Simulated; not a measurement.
# Pb2O6 at 7 levels of theory: results, times and hardware

Pb2O6 has 8 atoms, and is taken here as neutral and with spin multiplicity 5, which need not be its ground state. A run at the CCSD(T)/def2-SVP level (136 basis functions) took 3.8 min, on 4 threads of an Arm Neoverse V2, building on an earlier run. Every run below took under five minutes.

Neighbour distances: Pb–Pb 3.24 Å, Pb–O 2.15 to 2.17 Å, O–O 1.22 Å. No bond of normal length joins Pb2O2, O2 and O2, which come within 2.88 Å. Single points, computed with an electronic-structure code. Settings: unrestricted; no search from other starts; core potential; started from an earlier run. Hardware for each run: 4 threads of an Arm Neoverse V2.

| Method | Basis | Energy (hartree) | Correlation energy (hartree) | Wall time | Notes |
| --- | --- | --- | --- | --- | --- |
| PBE-D4 | def2-TZVP (286 functions) | −836.77088 | – | 7.5 s |  |
| r²SCAN-D4 | def2-TZVP (286 functions) | −837.10292 | – | 18 s |  |
| CAM-B3LYP-D4 | def2-TZVP (286 functions) | −836.91487 | – | 16 s |  |
| PBE0-D4 | def2-TZVP (286 functions) | −836.64320 | – | 21 s |  |
| PBE-QIDH | def2-TZVP (286 functions) | −836.10772 | – | 27 s | 14 frozen orbitals |
| MP2 | def2-TZVP (286 functions) | −835.01587 | −2.17530 | 21 s | 14 frozen orbitals |
| CCSD(T) | def2-SVP (136 functions) | −833.57863 | −1.33411 | 3.8 min | 14 frozen orbitals |

No ratio to PBE-D4/def2-TZVP is drawn for the higher levels, because of different settings or a start from an earlier run.

The CCSD(T)/def2-SVP run was launched with `dft run in.yaml --threads 4 --pin off --events-out ev --progress --plain --max-ram 4787MiB`.

Each time is the wall time of a single run on a host shared with other jobs, which makes it rough. The program was a development build of December 2026, and later builds may differ in speed. The results hold for the settings shown, and need not be converged.
